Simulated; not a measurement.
# Timings for C8H10O: RPBE, ωB97 and more

C8H10O has 19 atoms, and is taken here with a charge of +1 and with spin multiplicity 2. A run at the ωB97/aug-pcseg-2 level (644 basis functions) took 31 s, on one NVIDIA H100 GPU and 2 threads of an AMD EPYC 7R13 (Zen 3). Every run below took under five minutes.

Neighbour distances: C–O 1.35 to 1.41 Å, C–C 1.38 to 1.51 Å, C–H 1.08 to 1.10 Å. Single points, computed with an electronic-structure code. Settings: unrestricted.

| Method | Basis | Energy (hartree) | Wall time | Hardware | Notes |
| --- | --- | --- | --- | --- | --- |
| RPBE-D3(BJ)-ATM | STO-3G (55 functions) | −381.19806 | 2.1 s | 2 threads, AMD EPYC 7R13 (Zen 3) |  |
| ωB97 | aug-pcseg-2 (644 functions) | −385.84736 | 31 s | 1 × NVIDIA H100 + 2 threads, AMD EPYC 7R13 (Zen 3) | also forces |
| ωB97X | def2-mTZVPP (226 functions) | −385.80537 | 67 s | 2 threads, AMD EPYC 7R13 (Zen 3) | also forces |

No ratio to RPBE-D3(BJ)-ATM/STO-3G is drawn for ωB97/aug-pcseg-2 or ωB97X/def2-mTZVPP, since the runs differ in hardware or settings.

The ωB97/aug-pcseg-2 run was launched with `dft run in.yaml --threads 2 --pin off --events-out ev --progress --plain --max-ram 22528MiB --backend cuda --devices 0, --max-vram 18GiB`.

Times are wall-clock times, each measured once on a host shared with other jobs, which makes it rough. Other jobs may have used the GPU too. The times of the program are those of a development build of December 2026. Unless noted, its times include a search for a lower state from other starts. The results hold for the settings shown, and need not be converged.
